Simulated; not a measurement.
Ca2ZrTiGe2O10: results and run times by method

The system is a periodic cell of composition Ca2ZrTiGe2O10. A run at the r²SCAN level (16 atoms, 5×5×4 k mesh) needed 58 s, on 1 thread of an AMD EPYC 9R45 (Zen 5). Every run below took under a minute.

Cell: 16 atoms, space group P-1, edges of 5.682, 5.735 and 7.407 Å, angles of 104.1°, 104.1° and 105.9°, 13.27 Å³ per atom. Single points with forces, stress, populations and field gradients, run with an electronic-structure code. Settings: a 5×5×4 k mesh; no spin polarisation. Each one ran with 1 thread of an AMD EPYC 9R45 (Zen 5).

Method  Basis        Gap (eV)  Pressure (GPa)  Largest force (eV/Å)  Wall time  Notes
PBE     PAW, 420 eV  3.08      −1.1            0.266                 22 s
r²SCAN  PAW, 500 eV  3.49      −5.8            0.374                 58 s       also fields on a grid

No ratio is drawn from the two times, since the runs differ in settings.

The r²SCAN run was launched with:
    dft run input.yaml --threads 1 --pin off --max-ram 2560MiB --backend cpu --events-out ev --progress --plain --runs-dir out

Each time is the wall time of a single run on a shared host, where other jobs can slow it. The times of the program are those of a development build of December 2026. Gaps are read on the k mesh, which can miss the band edges. Results belong to these settings; their convergence is not shown here.
